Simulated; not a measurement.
# C5H6O2S: results and run times by method

C5H6O2S (SMILES COc1cc(O)cs1) has 14 atoms, and is taken here as neutral and with spin multiplicity 1. A run at the CCSD(T)/def2-SVP level (146 basis functions) took 94 s, on 2 threads of an Arm Neoverse V1. Every run below took under five minutes.

Neighbour distances include: C–S 1.74 to 1.76 Å, C–O 1.35 to 1.42 Å, C–C 1.38 to 1.44 Å, O–H 0.97 Å. Single points, run with an electronic-structure code. Each run used 2 threads of an Arm Neoverse V1.

| Method | Basis | Energy (hartree) | Correlation energy (hartree) | Wall time | Notes |
| --- | --- | --- | --- | --- | --- |
| MP2 | def2-TZVPP (343 functions) | −741.63575 | −1.45185 | 30 s | 12 frozen orbitals |
| CCSD(T) | def2-SVP (146 functions) | −740.90094 | −1.25570 | 94 s | 12 frozen orbitals |

No cost ratio is given, since the runs differ in settings.

Another geometry was used too. Neighbour distances include: C–S 1.73 Å, C–O 1.35 to 1.41 Å, C–C 1.36 to 1.42 Å, O–H 0.96 Å. Single point, computed with an electronic-structure code. Settings: def2-SVP (146 functions); no search from other starts. r²SCAN-D4 took 1.7 s on 4 threads of an Arm Neoverse V2. Result: energy −742.15199 hartree.

The CCSD(T)/def2-SVP run was launched with `dft run input.yaml --threads 2 --pin off --max-ram 5220MiB --events-out events.jsonl --progress --plain --runs-dir runs`.

Times are wall-clock times, each measured once on a shared host, where other jobs can slow it. The program was a development build of December 2026, and later builds may differ in speed. Unless noted, its times include a search for a lower state from other starts. The results hold for the settings shown, and need not be converged.
